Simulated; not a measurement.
C3H6BF: results and run times by method

C3H6BF (SMILES C=C(F)BC) has 11 atoms, and is taken here as neutral and with spin multiplicity 1. A run at the CCSD(T)/def2-TZVPP level (239 basis functions) took 29 s, on 4 threads of an Intel Xeon 6975P-C (Granite Rapids). Every run below took under a minute.

Neighbour distances include: C–F 1.35 Å, C–C 1.33 Å, B–C 1.55 Å, C–H 1.08 to 1.10 Å. Single points, run with an electronic-structure code. Hardware for each run: 4 threads of an Intel Xeon 6975P-C (Granite Rapids).

Method     Basis                       Energy (hartree)  Correlation energy (hartree)  HOMO–LUMO gap (eV)  Dipole (D)  Wall time  Notes
LDA        def2-TZVPP (239 functions)  −240.65228        –                             3.76                –           0.60 s
BLYP-D4    def2-TZVPP (239 functions)  −242.62512        –                             3.83                –           1.0 s
B97M-V     def2-TZVPP (239 functions)  −242.67002        –                             4.33                –           3.0 s
r²SCAN-D4  def2-TZVPP (239 functions)  −242.55749        –                             4.27                1.96        1.7 s      also forces
BHLYP-D4   def2-TZVPP (239 functions)  −242.57504        –                             8.04                –           1.2 s
HSE06-D4   def2-TZVPP (239 functions)  −242.40127        –                             5.17                –           1.2 s
PBE0-D4    def2-TZVPP (239 functions)  −242.41480        –                             5.95                –           1.1 s
PBE-QIDH   def2-TZVPP (239 functions)  −242.37249        –                             –                   –           2.6 s      5 frozen orbitals
MP2        def2-QZVPP (465 functions)  −242.20373        −0.90159                      –                   –           11 s       5 frozen orbitals
RPA@PBE    def2-TZVPP (239 functions)  −242.61954        −1.38075                      –                   –           2.4 s      5 frozen orbitals
CCSD(T)    def2-TZVPP (239 functions)  −242.20570        −0.91439                      –                   –           29 s       5 frozen orbitals

At the same numerical settings on the same kind of machine, PBE-QIDH/def2-TZVPP took about 2.6 times as long as BLYP-D4/def2-TZVPP, RPA@PBE/def2-TZVPP about 2.4 times and CCSD(T)/def2-TZVPP about 29 times. No ratio to BLYP-D4/def2-TZVPP is drawn for r²SCAN-D4/def2-TZVPP or MP2/def2-QZVPP, since the runs differ in settings.

The CCSD(T)/def2-TZVPP run was launched with:
    dft run in.yaml --threads 4 --pin off --events-out ev --progress --plain --max-ram 10444MiB

Each time is the wall time of a single run on a host shared with other jobs, which makes it rough. The times of the program are those of a development build of December 2026. Unless noted, its times include a search for a lower state from other starts. The results hold for the settings shown, and need not be converged.
